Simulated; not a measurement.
# How long does r²SCAN take for K2S?

The system is a periodic cell of composition K2S. A run at the r²SCAN level (12 atoms, 4×4×4 k mesh) needed 16 min, on 1 thread of an Intel Xeon at 2.5 GHz (Skylake/Cascade Lake).

Cell: 12 atoms, edges of 7.459, 7.459 and 7.474 Å, angles of 90°, 34.65 Å³ per atom. Single points with forces and stress, run with an electronic-structure code. Settings: no spin polarisation. Hardware for each run: 1 thread of an Intel Xeon at 2.5 GHz (Skylake/Cascade Lake).

| Method | Basis | k mesh | Gap (eV) | Pressure (GPa) | Largest force (eV/Å) | Wall time | Notes |
| --- | --- | --- | --- | --- | --- | --- | --- |
| LDA | PAW, 420 eV | 4×4×4 | 2.05 | −2.1 | 0.005 | 8.5 min | also bands on a path, DOS, populations and fields on a grid |
| PBE | PAW, 420 eV | 2×2×2 | 2.32 | 0.0 | 0.006 | 14 s |  |
| r²SCAN | PAW, 500 eV | 4×4×4 | 2.69 | −0.4 | 0.006 | 16 min | also bands on a path, DOS, populations and fields on a grid |

No ratio to PBE is drawn for r²SCAN, since the runs differ in settings.

The r²SCAN run was launched with `dft run input.yaml --threads 1 --pin off --max-ram 2560MiB --backend cpu --events-out ev --progress --plain --runs-dir out`.

Each time is the wall time of a single run on a host shared with other jobs, which makes it rough. The program was a development build of December 2026, and later builds may differ in speed. Gaps are read on the k mesh, which can miss the band edges. The results hold for the settings shown, and need not be converged.
